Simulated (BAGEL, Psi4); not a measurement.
# The cost of calculations on C2H4P

C2H4P (SMILES C=C[PH-]) has 7 atoms, and is taken here with a charge of −1 and with spin multiplicity 3, which need not be its ground state. A run at the PBE0/aug-cc-pVDZ level (109 basis functions) finished in 2.0 min in Psi4, on 1 thread of an Intel Xeon Platinum 8259CL (Cascade Lake).

Neighbour distances: C–P 1.76 Å, C–C 1.34 Å, P–H 1.37 Å, C–H 1.08 to 1.09 Å. Single point with forces, run with Psi4 1.11. Settings: aug-cc-pVDZ (109 functions); unrestricted. PBE0 took 2.0 min on 1 thread of an Intel Xeon Platinum 8259CL (Cascade Lake). Result: energy −419.66585 hartree.

The highest filled level lies above zero in at least one run, where the extra charge is then held only by the finite basis.

The geometry is the same as above. Single point, computed with BAGEL 1.2.2. Settings: aug-cc-pVDZ (109 functions); unrestricted; density fitting with qzvpp-jkfit. HF took 6.0 s on 1 thread of an Intel Xeon Platinum 8488C (Sapphire Rapids). Result: energy −418.73513 hartree.

⟨S²⟩ of the unrestricted determinant reaches 2.19, against 2.00 for a pure spin state.

The PBE0 run was launched with `psi4 -i calc.in -o calc.out -n 1`.

Times are wall-clock times, each measured once on a shared host, where other jobs can slow it. Results belong to these settings; their convergence is not shown here.
